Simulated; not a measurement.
# SiH3S3Cl: results and run times by method

SiH3S3Cl (SMILES S[Si](S)(S)Cl) has 8 atoms, and is taken here as neutral and with spin multiplicity 3, which need not be its ground state. A run at the CCSD(T)/cc-pVDZ level (105 basis functions) took 4.8 min, on 1 thread of an Arm Neoverse V1. Every run below took under five minutes.

Neighbour distances: Si–Cl 2.05 Å, Si–S 2.12 Å, S–H 1.34 to 1.35 Å. Single points, computed with an electronic-structure code. Settings: cc-pVDZ (105 functions); unrestricted. Hardware for each run: 1 thread of an Arm Neoverse V1.

| Method | Energy (hartree) | Correlation energy (hartree) | Wall time | Notes |
| --- | --- | --- | --- | --- |
| BLYP | −1946.01102 | – | 49 s |  |
| PBE | −1945.19299 | – | 47 s |  |
| r²SCAN | −1945.90409 | – | 2.4 min |  |
| HF | −1942.71449 | – | 56 s |  |
| B3LYP | −1946.10501 | – | 93 s |  |
| BHLYP | −1945.99993 | – | 70 s |  |
| PBE0 | −1945.34140 | – | 1.8 min |  |
| B2PLYP | −1945.31074 | – | 77 s | 25 frozen orbitals |
| MP2 | −1943.32465 | −0.61017 | 45 s | 25 frozen orbitals |
| CCSD(T) | −1943.41133 | −0.69685 | 4.8 min | 25 frozen orbitals |

No ratio to PBE is drawn for the higher levels, because of different settings or searches for a lower state. MP2 gives 88 % of the correlation energy of CCSD(T).

The CCSD(T) run was launched with `dft run run.yaml --threads 1 --pin off --max-ram 2610MiB --events-out events.jsonl --progress --plain --runs-dir runs`.

Times are wall-clock times, each measured once on a shared host, where other jobs can slow it. The program was a development build of December 2026, and later builds may differ in speed. Unless noted, its times include a search for a lower state from other starts. The results hold for the settings shown, and need not be converged.
